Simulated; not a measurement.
# The cost of calculations on BNH2ClF

BNH2ClF has 6 atoms, and is taken here as neutral and with spin multiplicity 1. A run at the CCSD(T)/def2-TZVPP level (163 basis functions) needed 2.7 min, on 4 threads of an Arm Neoverse N1. Every run below took under five minutes.

Neighbour distances: B–Cl 2.15 Å, B–F 1.29 Å, B–N 1.34 Å, N–H 1.05 Å. No bond of normal length joins BNHClF and H, which come within 1.36 Å. The geometry need not be a minimum. Single points with forces, run with an electronic-structure code. Settings: def2-TZVPP (163 functions). Hardware for each run: 4 threads of an Arm Neoverse N1.

| Method | Energy (hartree) | Correlation energy (hartree) | HOMO–LUMO gap (eV) | Dipole (D) | Wall time | Notes |
| --- | --- | --- | --- | --- | --- | --- |
| LDA | −638.15743 | – | – | 2.38 | 1.1 s |  |
| PBE-D4 | −640.61722 | – | – | 2.35 | 1.6 s |  |
| r²SCAN-D4 | −640.87980 | – | – | 2.44 | 3.4 s |  |
| LC-ωPBE | −640.75295 | – | – | 2.58 | 1.9 s |  |
| PBE0-D4 | −640.65180 | – | 8.12 | 2.47 | 2.2 s |  |
| ωB97M-V | −640.91622 | – | – | 2.52 | 6.0 s |  |
| CCSD(T) | −640.17945 | −0.81733 | – | – | 2.7 min | 8 frozen orbitals |

On like hardware and at like settings, r²SCAN-D4 took about 2.0 times as long as PBE-D4, ωB97M-V about 3.6 times and CCSD(T) about 97 times.

The CCSD(T) run was launched with `dft run in.yaml --threads 4 --pin off --events-out ev --progress --plain --max-ram 5222MiB`.

Each time is the wall time of a single run on a host shared with other jobs, which makes it rough. The times of the program are those of a development build of December 2026. Unless noted, its times include a search for a lower state from other starts. Results belong to these settings; their convergence is not shown here.
